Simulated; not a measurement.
# Timings for TlAlO2: PBE and HSE06

The system is a crystal of composition TlAlO2. A run at the HSE06 level (4 atoms, 4×4×4 k mesh) needed 11 s, on 4 threads of an Intel Xeon Platinum 8488C (Sapphire Rapids). Every run below took under a minute.

Cell: 4 atoms, space group R-3m, edges of 6.633 Å, angles of 25.9°, 12.26 Å³ per atom. Single points with forces and stress, computed with an electronic-structure code. Settings: plane waves to 420 eV with PAW; no spin polarisation. Hardware for each run: 4 threads of an Intel Xeon Platinum 8488C (Sapphire Rapids).

| Method | k mesh | Gap (eV) | Pressure (GPa) | Largest force (eV/Å) | Wall time | Notes |
| --- | --- | --- | --- | --- | --- | --- |
| PBE | 8×8×8 | none | 5.0 | 0.119 | 1.5 s | also fields on a grid |
| HSE06 | 4×4×4 | 0.31 | 0.5 | 0.023 | 11 s |  |

No cost ratio is given, since the runs differ in settings.

The HSE06 run was launched with `dft run input.yaml --threads 4 --pin off --max-ram 3686MiB --backend cpu --events-out ev --progress --plain --runs-dir out`.

Each time is the wall time of a single run on a host shared with other jobs, which makes it rough. The times of the program are those of a development build of December 2026. Gaps are read on the k mesh, which can miss the band edges. The results hold for the settings shown, and need not be converged.
